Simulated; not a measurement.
# Timings for CsPt2: PBEsol and r²SCAN

The system is a crystal of composition CsPt2. A relaxation of cell and atoms at the r²SCAN level (6 atoms, 8×8×8 k mesh) needed 2.3 min, on 1 thread of an Arm Neoverse V1. Every run below took under five minutes.

Starting cell: 6 atoms, space group Fd-3m, edges of 5.945 Å, angles of 60°, 24.76 Å³ per atom. Relaxation of cell and atoms, computed with an electronic-structure code. Settings: plane waves to 500 eV with PAW; an 8×8×8 k mesh; no spin polarisation. r²SCAN took 2.3 min on 1 thread of an Arm Neoverse V1. Result: relaxed volume 22.01 Å³/atom, no gap.

Starting cell: 6 atoms, space group Fd-3m, edges of 6.188 Å, angles of 60°, 27.92 Å³ per atom. Relaxation of cell and atoms, run with an electronic-structure code. Settings: plane waves to 420 eV with PAW; a 4×4×4 k mesh; no spin polarisation. PBEsol took 26 s on 1 thread of an Arm Neoverse V1. Result: relaxed volume 21.05 Å³/atom, no gap.

The r²SCAN run was launched with `dft run input.yaml --threads 1 --pin off --max-ram 2560MiB --backend cpu --events-out ev --progress --plain --runs-dir out`.

Times are wall-clock times, each measured once on a host shared with other jobs, which makes it rough. The program was a development build of December 2026, and later builds may differ in speed. Results belong to these settings; their convergence is not shown here.
